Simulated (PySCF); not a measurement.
# What PBE0 and B3LYP cost for C7H17AlOSi

C7H17AlOSi (SMILES C[Si](C)(C)[O][Al]1[CH2]CC[CH2]1) has 27 atoms, and is taken here as neutral and with spin multiplicity 1. An NMR calculation at the B3LYP/pcSseg-1 level (269 basis functions) finished in 2.3 min in PySCF, on 1 thread of an Arm Neoverse N1. Every run below took under five minutes.

Neighbour distances include: Si–O 1.66 Å, Al–O 1.69 Å, Si–C 1.88 Å, Al–C 1.96 Å. NMR calculations, run with PySCF 2.14.0 (with in-house routines). Settings: pcSseg-1 (269 functions); density fitting. Hardware for each run: 1 thread of an Arm Neoverse N1.
- B3LYP: 2.3 min; mean C shielding 168.4 ppm, mean H shielding 30.99 ppm, HOMO–LUMO gap 6.23 eV
- PBE0 (also field gradients): 2.4 min; mean C shielding 174.2 ppm, mean H shielding 30.87 ppm, HOMO–LUMO gap 6.65 eV

No cost ratio is given, since the runs differ in settings.

Times are wall-clock times, each measured once on a shared host, where other jobs can slow it. The results hold for the settings shown, and need not be converged.
